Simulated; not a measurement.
# The cost of calculations on C4H7GeNSi

C4H7GeNSi has 14 atoms, and is taken here as neutral and with spin multiplicity 1. A run at the r²SCAN-D4/def2-SVP level (155 basis functions) took 2.5 s, on 4 threads of an Arm Neoverse V1.

Neighbour distances include: Ge–C 1.98 to 2.43 Å, Si–C 1.88 Å, C–N 1.15 Å, C–C 1.35 to 1.51 Å. Single points, computed with an electronic-structure code. Hardware for each run: 4 threads of an Arm Neoverse V1.

| Method | Basis | Energy (hartree) | Wall time | Notes |
| --- | --- | --- | --- | --- |
| r²SCAN-D4 | def2-SVP (155 functions) | −2577.14688 | 2.5 s | no search from other starts |
| HF | STO-3G (59 functions) | −2544.75644 | 0.30 s |  |

No ratio is drawn from the two times, since the runs differ in settings.

The r²SCAN-D4/def2-SVP run was launched with `dft run input.yaml --threads 4 --pin off --max-ram 7830MiB --events-out events.jsonl --progress --plain --runs-dir runs`.

Times are wall-clock times, each measured once on a host shared with other jobs, which makes it rough. The program was a development build of December 2026, and later builds may differ in speed. Unless noted, its times include a search for a lower state from other starts. Results belong to these settings; their convergence is not shown here.
